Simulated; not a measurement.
# GeSiH3ClF2: results and run times by method

GeSiH3ClF2 (SMILES [F][GeH2][SiH](F)Cl) has 8 atoms, and is taken here as neutral and with spin multiplicity 1. A run at the CCSD(T)/def2-SVP level (111 basis functions) finished in 8.1 s, on 2 threads of an Intel Xeon 6975P-C (Granite Rapids). Every run below took under ten seconds.

Neighbour distances include: Ge–Si 2.40 Å, Ge–F 1.75 Å, Si–Cl 2.07 Å, Si–F 1.61 Å. Single points, run with an electronic-structure code. Each one ran with 2 threads of an Intel Xeon 6975P-C (Granite Rapids).
- MP2 (def2-TZVPP, 236 functions; 21 frozen orbitals): 4.8 s; energy −3025.75332 hartree, correlation energy −1.05778 hartree
- CCSD(T) (def2-SVP, 111 functions; 21 frozen orbitals): 8.1 s; energy −3024.77211 hartree, correlation energy −0.87120 hartree

No cost ratio is given, since the runs differ in settings.

Another geometry was used too. Neighbour distances include: Ge–Si 2.35 Å, Ge–F 1.76 Å, Si–Cl 1.99 Å, Si–F 1.61 Å. Single point, computed with an electronic-structure code. Settings: def2-SVP (111 functions); no search from other starts. r²SCAN-D4 took 1.7 s on 2 threads of an Intel Xeon 6975P-C (Granite Rapids). Result: energy −3027.51780 hartree, HOMO–LUMO gap 5.87 eV.

The CCSD(T)/def2-SVP run was launched with `dft run input.yaml --threads 2 --pin off --max-ram 4350MiB --events-out events.jsonl --progress --plain --runs-dir runs`.

Times are wall-clock times, each measured once on a host shared with other jobs, which makes it rough. The program was a development build of December 2026, and later builds may differ in speed. Unless noted, its times include a search for a lower state from other starts. The results hold for the settings shown, and need not be converged.
